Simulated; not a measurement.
# How long does r²SCAN take for Hf2AgAl3?

The system is a crystal of composition Hf2AgAl3. A run at the r²SCAN level (6 atoms, 9×9×9 k mesh) needed 1.8 min, on 2 threads of an Intel Xeon at 2.5 GHz (Skylake/Cascade Lake). Every run below took under five minutes.

Cell: 6 atoms, space group R-3m, edges of 5.239 Å, angles of 61°, 17.32 Å³ per atom. Single points with forces and stress, run with an electronic-structure code. Settings: no spin polarisation.

| Method | Basis | k mesh | Gap (eV) | Pressure (GPa) | Largest force (eV/Å) | Wall time | Hardware | Notes |
| --- | --- | --- | --- | --- | --- | --- | --- | --- |
| PBE | PAW, 420 eV | 6×6×6 | none | 2.5 | 0.013 | 6.7 s | 1 thread, Intel Xeon Platinum 8488C (Sapphire Rapids) |  |
| r²SCAN | PAW, 500 eV | 9×9×9 | none | 0.4 | 0.006 | 1.8 min | 2 threads, Intel Xeon at 2.5 GHz (Skylake/Cascade Lake) | also Bader charges and fields on a grid |

No cost ratio is given, since the runs differ in hardware and settings.

The r²SCAN run was launched with `dft run input.yaml --threads 2 --pin off --max-ram 4096MiB --backend cpu --events-out ev --progress --plain --runs-dir out`.

Each time is the wall time of a single run on a host shared with other jobs, which makes it rough. The program was a development build of December 2026, and later builds may differ in speed. Results belong to these settings; their convergence is not shown here.
